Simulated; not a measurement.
# Timings for C3H7FOSi: PBE, CCSD(T) and more

C3H7FOSi (SMILES C=C[Si](C)(O)F) has 13 atoms, and is taken here as neutral and with spin multiplicity 1. A run at the CCSD(T)/def2-TZVPP level (295 basis functions) finished in 4.2 s, on one NVIDIA H100 GPU and 2 threads of an AMD EPYC 7R13 (Zen 3). Every run below took under ten seconds.

Neighbour distances include: Si–F 1.60 Å, Si–O 1.64 Å, Si–C 1.85 Å, C–C 1.33 Å. Single points, run with an electronic-structure code. Each one ran with one NVIDIA H100 GPU and 2 threads of an AMD EPYC 7R13 (Zen 3).

| Method | Basis | Energy (hartree) | Correlation energy (hartree) | HOMO–LUMO gap (eV) | Dipole (D) | Wall time | Notes |
| --- | --- | --- | --- | --- | --- | --- | --- |
| PBE-D4 | def2-TZVPP (295 functions) | −582.86576 | – | 5.43 | 1.52 | 1.6 s | also forces |
| r²SCAN-D4 | def2-TZVPP (295 functions) | −583.17710 | – | 5.86 | 1.57 | 1.9 s | also forces |
| B3LYP-D4 | def2-TZVPP (295 functions) | −583.39498 | – | 7.12 | 1.61 | 1.8 s | also forces |
| PBE0-D4 | def2-TZVPP (295 functions) | −582.91215 | – | 7.59 | – | 1.4 s |  |
| ωB97X-V | def2-TZVPP (295 functions) | −583.21070 | – | 12.19 | – | 2.0 s |  |
| B2PLYP | def2-TZVPP (295 functions) | −583.02234 | – | – | – | 2.5 s | 10 frozen orbitals |
| MP2 | def2-QZVPP (565 functions) | −582.39625 | −1.19030 | – | – | 3.0 s | 10 frozen orbitals |
| CCSD(T) | def2-TZVPP (295 functions) | −582.37050 | −1.18772 | – | – | 4.2 s | 10 frozen orbitals |

No ratio to PBE-D4/def2-TZVPP is drawn for the higher levels, because of different settings or a GPU on a shared host.

The CCSD(T)/def2-TZVPP run was launched with `dft run in.yaml --threads 2 --pin off --events-out ev --progress --plain --max-ram 22528MiB --backend cuda --devices 0, --max-vram 18GiB`.

Times are wall-clock times, each measured once on a host shared with other jobs, which makes it rough. Other jobs may have used the GPU too. The program was a development build of December 2026, and later builds may differ in speed. Unless noted, its times include a search for a lower state from other starts. Results belong to these settings; their convergence is not shown here.
